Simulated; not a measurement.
# How long does CCSD(T) take for BNH4Te?

BNH4Te has 7 atoms, and is taken here as neutral and with spin multiplicity 1. A run at the CCSD(T)/def2-TZVPP level (168 basis functions) finished in 53 s, on 2 threads of an Arm Neoverse V1. Every run below took under a minute.

Neighbour distances: B–Te 2.48 Å, B–N 1.38 Å, Te–H 1.65 to 1.73 Å, N–H 1.01 Å. Single points, computed with an electronic-structure code. Settings: def2-TZVPP (168 functions); core potential. Each one ran with 2 threads of an Arm Neoverse V1.

| Method | Energy (hartree) | Correlation energy (hartree) | HOMO–LUMO gap (eV) | Wall time | Notes |
| --- | --- | --- | --- | --- | --- |
| PBE-D4 | −349.87697 | – | – | 1.6 s |  |
| r²SCAN-D4 | −350.04436 | – | – | 3.3 s |  |
| B3LYP-D4 | −350.09649 | – | – | 2.2 s |  |
| PBE0-D4 | −349.89901 | – | 4.13 | 2.1 s |  |
| ωB97M-V | −349.91430 | – | – | 7.0 s |  |
| CCSD(T) | −349.23057 | −0.81652 | – | 53 s | 6 frozen orbitals |

On like hardware and at like settings, r²SCAN-D4 took about 2.0 times as long as PBE-D4, ωB97M-V about 4.2 times and CCSD(T) about 32 times.

The CCSD(T) run was launched with `dft run in.yaml --threads 2 --pin off --events-out ev --progress --plain --max-ram 4352MiB`.

Times are wall-clock times, each measured once on a host shared with other jobs, which makes it rough. The times of the program are those of a development build of December 2026. Unless noted, its times include a search for a lower state from other starts. Results belong to these settings; their convergence is not shown here.
